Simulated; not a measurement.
# What PBE and HSE06 cost for Mo18SeS35

The system is a supercell of composition Mo18SeS35. A run at the HSE06 level (54 atoms, 1×1×1 shifted k mesh) needed 54 s, on 8 threads of an AMD EPYC 9R45 (Zen 5), building on an earlier run. Every run below took under a minute.

Cell: 54 atoms, edges of 9.367, 9.367 and 12.083 Å, angles of 90°, 90° and 120°, 17.00 Å³ per atom. Single points with forces, run with an electronic-structure code. Settings: a 1×1×1 shifted k mesh; no spin polarisation. Hardware for each run: 8 threads of an AMD EPYC 9R45 (Zen 5).

| Method | Basis | Gap (eV) | Largest force (eV/Å) | Wall time | Notes |
| --- | --- | --- | --- | --- | --- |
| LDA | PAW (an earlier set), 420 eV | 1.57 | 0.389 | 3.9 s |  |
| PBE | PAW (an earlier set), 550 eV | 1.64 | 0.006 | 6.3 s |  |
| r²SCAN | PAW (an earlier set), 500 eV | 1.77 | 0.321 | 7.1 s |  |
| HSE06 | PAW (an earlier set), 420 eV | – | 0.654 | 54 s | started from an earlier run; also populations and analysis of states |

No ratio to PBE is drawn for r²SCAN or HSE06, since the runs differ in settings. At one k point in this cell, the results of HSE06 may be off.

The HSE06 run was launched with `dft run input.yaml --threads 8 --pin off --max-ram 18841MiB --backend cpu --events-out ev --progress --plain --runs-dir out`.

Each time is the wall time of a single run on a shared host, where other jobs can slow it. The program was a development build of December 2026, and later builds may differ in speed. Gaps lie between the cell's highest filled and lowest empty level on the k mesh. The 1×1×1 mesh is coarse, and a denser one would cost more. Results belong to these settings; their convergence is not shown here.
